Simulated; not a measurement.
# What PBE and MP2 cost for GeSiH3O

GeSiH3O has 6 atoms, and is taken here as neutral and with spin multiplicity 2. A run at the MP2/def2-TZVP level (134 basis functions) needed 11 s, on 1 thread of an Arm Neoverse V2. Every run below took under a minute.

Neighbour distances: Ge–O 1.81 Å, Si–O 1.66 Å, Ge–H 1.61 Å, Si–H 1.50 Å. Single points, run with an electronic-structure code. Settings: def2-TZVP (134 functions); unrestricted. Each run used 1 thread of an Arm Neoverse V2.

| Method | Energy (hartree) | Correlation energy (hartree) | Wall time | Notes |
| --- | --- | --- | --- | --- |
| PBE | −2442.99674 | – | 6.9 s |  |
| HF | −2440.94930 | – | 15 s |  |
| B3LYP | −2443.61660 | – | 8.1 s |  |
| MP2 | −2441.50620 | −0.55687 | 11 s | 15 frozen orbitals |

No ratio to PBE is drawn for B3LYP or MP2, because of searches for a lower state.

The MP2 run was launched with `dft run in.yaml --threads 1 --pin off --max-ram 3480MiB --events-out events.jsonl --progress --plain --runs-dir runs`.

Times are wall-clock times, each measured once on a host shared with other jobs, which makes it rough. The times of the program are those of a development build of December 2026. Unless noted, its times include a search for a lower state from other starts. Results belong to these settings; their convergence is not shown here.
